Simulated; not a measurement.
What PBE and r²SCAN cost for Y2Ti3

The system is a crystal of composition Y2Ti3. A run at the r²SCAN level (10 atoms, 12×12×2 k mesh) finished in 92 s, on 1 thread of an Intel Xeon Platinum 8259CL (Cascade Lake). Every run below took under five minutes.

Cell: 10 atoms, space group P-3m1, edges of 3.222, 3.222 and 25.261 Å, angles of 90°, 90° and 120°, 22.70 Å³ per atom. Single points with forces and stress, computed with an electronic-structure code. Settings: a 12×12×2 k mesh; no spin polarisation. Each run used 1 thread of an Intel Xeon Platinum 8259CL (Cascade Lake).

Method  Basis        Gap (eV)  Pressure (GPa)  Largest force (eV/Å)  Wall time  Notes
PBE     PAW, 420 eV  none      0.0             0.002                 3.8 min    also bands on a path, DOS, Bader charges and populations
r²SCAN  PAW, 500 eV  none      −0.2            0.086                 92 s

No ratio is drawn from the two times, since the runs differ in settings.

The r²SCAN run was launched with:
    dft run input.yaml --threads 1 --pin off --max-ram 2560MiB --backend cpu --events-out ev --progress --plain --runs-dir out

Each time is the wall time of a single run on a host shared with other jobs, which makes it rough. The times of the program are those of a development build of December 2026. The results hold for the settings shown, and need not be converged.
